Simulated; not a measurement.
# Timings for AlBH3SO: PBE, CCSD(T) and more

AlBH3SO has 7 atoms, and is taken here with a charge of −1 and with spin multiplicity 1. A run at the CCSD(T)/def2-TZVPPD level (227 basis functions) took 69 s, on 2 threads of an AMD EPYC 7B13 (Zen 3). Every run below took under five minutes.

Neighbour distances include: Al–S 2.18 Å, B–S 2.05 Å, Al–O 1.74 Å, Al–B 2.08 Å. Single points, computed with an electronic-structure code. Settings: def2-TZVPPD (227 functions). Each one ran with 2 threads of an AMD EPYC 7B13 (Zen 3).

| Method | Energy (hartree) | Correlation energy (hartree) | HOMO–LUMO gap (eV) | Wall time | Notes |
| --- | --- | --- | --- | --- | --- |
| PBE-D4 | −742.27122 | – | – | 2.6 s |  |
| r²SCAN-D4 | −742.58761 | – | – | 5.5 s |  |
| B3LYP-D4 | −742.74864 | – | – | 3.9 s |  |
| PBE0-D4 | −742.32758 | – | 3.63 | 4.0 s |  |
| ωB97M-V | −742.61717 | – | – | 13 s |  |
| CCSD(T) | −741.58801 | −0.68967 | – | 69 s | 12 frozen orbitals |

At the same numerical settings on the same kind of machine, r²SCAN-D4 took about 2.1 times as long as PBE-D4, ωB97M-V about 4.8 times and CCSD(T) about 26 times.

The CCSD(T) run was launched with `dft run in.yaml --threads 2 --pin off --events-out ev --progress --plain --max-ram 4352MiB`.

Times are wall-clock times, each measured once on a shared host, where other jobs can slow it. The program was a development build of December 2026, and later builds may differ in speed. Unless noted, its times include a search for a lower state from other starts. Results belong to these settings; their convergence is not shown here.
